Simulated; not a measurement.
# PS3: results and run times by method

PS3 has 4 atoms, and is taken here with a charge of +1 and with spin multiplicity 3, which need not be its ground state. A run at the PBE0-D4/def2-TZVP level (148 basis functions) needed 8.0 s, on 4 threads of an Arm Neoverse V1. Every run below took under a minute.

Neighbour distances: S–S 1.97 Å, P–S 1.92 to 2.36 Å. Single points, computed with an electronic-structure code. Settings: def2-TZVP (148 functions); unrestricted; no search from other starts. Each run used 4 threads of an Arm Neoverse V1.

| Method | Energy (hartree) | Wall time | Notes |
| --- | --- | --- | --- |
| PBE-D4 | −1535.02011 | 4.3 s | started from an earlier run |
| r²SCAN-D4 | −1535.55926 | 11 s | started from an earlier run |
| PBE0-D4 | −1535.12003 | 8.0 s |  |

No ratio to PBE-D4 is drawn for r²SCAN-D4 or PBE0-D4, because of different settings or a start from an earlier run.

The PBE0-D4 run was launched with `dft run in.yaml --threads 4 --pin off --events-out ev --progress --plain --max-ram 3916MiB`.

Times are wall-clock times, each measured once on a host shared with other jobs, which makes it rough. The program was a development build of December 2026, and later builds may differ in speed. The results hold for the settings shown, and need not be converged.
